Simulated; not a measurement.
# C3H6GeO3 at 3 levels of theory: results, times and hardware

C3H6GeO3 (SMILES O=[CH][GeH]1[O]CC[O]1) has 13 atoms, and is taken here as neutral and with spin multiplicity 1. A run at the CCSD(T)/def2-SVP level (146 basis functions) needed 55 s, on 4 threads of an Arm Neoverse V1.

Neighbour distances include: Ge–O 1.79 Å, Ge–C 2.00 Å, C–O 1.20 to 1.41 Å, C–C 1.53 Å. Single points, computed with an electronic-structure code. Hardware for each run: 4 threads of an Arm Neoverse V1.
- MP2 (def2-TZVPP, 318 functions; 15 frozen orbitals): 11 s; energy −2418.62970 hartree, correlation energy −1.43367 hartree
- CCSD(T) (def2-SVP, 146 functions; 15 frozen orbitals): 55 s; energy −2417.75806 hartree, correlation energy −1.24154 hartree

No ratio is drawn from the two times, since the runs differ in settings.

Another geometry was used too. Neighbour distances include: Ge–O 1.79 Å, Ge–C 2.07 Å, C–O 1.19 to 1.41 Å, C–C 1.54 Å. Single point, run with an electronic-structure code. Settings: def2-SVP (146 functions); no search from other starts. r²SCAN-D4 took 2.5 s on 4 threads of an Arm Neoverse V1. Result: energy −2419.88506 hartree.

The CCSD(T)/def2-SVP run was launched with `dft run input.yaml --threads 4 --pin off --max-ram 7830MiB --events-out events.jsonl --progress --plain --runs-dir runs`.

Times are wall-clock times, each measured once on a host shared with other jobs, which makes it rough. The program was a development build of December 2026, and later builds may differ in speed. Unless noted, its times include a search for a lower state from other starts. The results hold for the settings shown, and need not be converged.
